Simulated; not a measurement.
# How long does CCSD(T) take for TaSiNH5Cl5?

TaSiNH5Cl5 has 13 atoms, and is taken here as neutral and with spin multiplicity 1. A run at the CCSD(T)/def2-TZVPP level needed 20 s, on one NVIDIA H100 GPU and 2 threads of an AMD EPYC 7R13 (Zen 3). Every run below took under a minute.

Neighbour distances include: Ta–Cl 2.28 to 2.35 Å, Ta–N 2.35 Å, Si–N 1.82 Å, Si–H 1.48 to 1.49 Å. Single points, run with an electronic-structure code. Settings: def2-TZVPP; core potential.

| Method | Energy (hartree) | Dipole (D) | Wall time | Hardware | Notes |
| --- | --- | --- | --- | --- | --- |
| LDA | −2696.58949 | 3.99 | 2.9 s | 8 threads, Intel Xeon 6975P-C (Granite Rapids) | also forces |
| PBE-D4 | −2704.63783 | 3.95 | 3.2 s | 8 threads, Intel Xeon 6975P-C (Granite Rapids) | also forces |
| B97M-V | −2705.08702 | 3.95 | 8.4 s | 8 threads, Intel Xeon 6975P-C (Granite Rapids) | also forces |
| r²SCAN-D4 | −2705.58770 | 4.12 | 4.8 s | 8 threads, Intel Xeon 6975P-C (Granite Rapids) | also forces |
| B3LYP-D4 | −2705.88902 | 4.13 | 7.5 s | 8 threads, Intel Xeon 6975P-C (Granite Rapids) | also forces |
| PBE0-D4 | −2704.80533 | 4.16 | 7.3 s | 8 threads, Intel Xeon 6975P-C (Granite Rapids) | also forces |
| ωB97M-V | −2705.50046 | 4.15 | 14 s | 8 threads, Intel Xeon 6975P-C (Granite Rapids) | also forces |
| PBE-QIDH | −2704.18980 | – | 7.9 s | 8 threads, Intel Xeon 6975P-C (Granite Rapids) |  |
| MP2 | −2702.33959 | – | 6.3 s | 8 threads, Intel Xeon 6975P-C (Granite Rapids) |  |
| CCSD(T) | −2702.48976 | – | 20 s | 1 × NVIDIA H100 + 2 threads, AMD EPYC 7R13 (Zen 3) |  |

At the same numerical settings on the same kind of machine, r²SCAN-D4 took about 1.5 times as long as PBE-D4, and ωB97M-V about 4.2 times. No ratio to PBE-D4 is drawn for PBE-QIDH, MP2 or CCSD(T), since the runs differ in hardware or settings.

The MP2 run was launched with `dft run input.yaml --threads 8 --pin off --max-ram 18432MiB --backend cpu --events-out ev --progress --plain --runs-dir out`.

Each time is the wall time of a single run on a shared host, where other jobs can slow it. Other jobs may have used the GPU too. The program was a development build of December 2026, and later builds may differ in speed. Unless noted, its times include a search for a lower state from other starts. Results belong to these settings; their convergence is not shown here.
